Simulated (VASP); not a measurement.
# Au3Ag at 3 levels of theory: results, times and hardware

The system is a crystal of composition Au3Ag. A relaxation of cell and atoms at the r²SCAN level (4 atoms, 12×12×12 k mesh) needed 13 min in VASP, with 1 MPI rank on an AMD EPYC (Zen 5).

Starting cell: 4 atoms, space group Pm-3m, edges of 4.122 Å, angles of 90°, 17.50 Å³ per atom. Relaxations of cell and atoms, run with VASP 6.6.1. Settings: no spin polarisation.

| Method | Basis | k mesh | Relaxed volume (Å³/atom) | Gap (eV) | Wall time | Hardware |
| --- | --- | --- | --- | --- | --- | --- |
| PBE | PAW (Ag, Au), 600 eV | 12×12×12 | 17.86 | none | 3.2 min | 1 MPI rank, Intel Xeon 6975P-C (Granite Rapids) |
| PBEsol | PAW (Ag, Au), 600 eV | 5×5×5 | 16.94 | none | 63 s | 1 MPI rank, Intel Xeon 6975P-C (Granite Rapids) |
| r²SCAN | PAW (Ag, Au), 550 eV | 12×12×12 | 17.47 | none | 13 min | 1 MPI rank, AMD EPYC (Zen 5) |

No ratio to PBE is drawn for r²SCAN, since the runs differ in hardware and settings. The time of r²SCAN includes a first relaxation with PBE, which took 2.4 min.

Each step of the r²SCAN run was launched with `mpirun -np 1 vasp_std > vasp.out`.

Times are wall-clock times, each measured once on a host shared with other jobs, which makes it rough. The results hold for the settings shown, and need not be converged.
